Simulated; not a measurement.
# The cost of calculations on Hf2Se4

Hf2Se4 has 6 atoms, and is taken here with a charge of +1 and with spin multiplicity 2. A run at the RPA@PBE/def2-TZVP level (272 basis functions) finished in 36 s, on 4 threads of an Arm Neoverse V1, building on an earlier run. Every run below took under a minute.

Neighbour distances: Hf–Hf 3.43 Å, Hf–Se 2.46 to 2.67 Å, Se–Se 2.43 Å. Single points, run with an electronic-structure code. Settings: def2-TZVP (272 functions); unrestricted; no search from other starts; core potential; started from an earlier run. Each one ran with 4 threads of an Arm Neoverse V1.

| Method | Energy (hartree) | Correlation energy (hartree) | Wall time | Notes |
| --- | --- | --- | --- | --- |
| BLYP-D4 | −9702.38015 | – | 17 s |  |
| PBE-D4 | −9700.87339 | – | 18 s | also forces |
| r²SCAN-D4 | −9702.25592 | – | 44 s |  |
| B3LYP-D4 | −9702.42021 | – | 32 s |  |
| BHLYP-D4 | −9701.99625 | – | 53 s |  |
| PBE0-D4 | −9701.09845 | – | 36 s |  |
| MP2 | −9695.94473 | −1.60045 | 44 s | 36 frozen orbitals |
| RPA@PBE | −9696.54117 | −2.32806 | 36 s | 36 frozen orbitals |

No ratio to PBE-D4 is drawn for the higher levels, since the runs differ in settings.

The RPA@PBE run was launched with `dft run in.yaml --threads 4 --pin off --events-out ev --progress --plain --max-ram 4787MiB`.

Each time is the wall time of a single run on a shared host, where other jobs can slow it. The program was a development build of December 2026, and later builds may differ in speed. The results hold for the settings shown, and need not be converged.
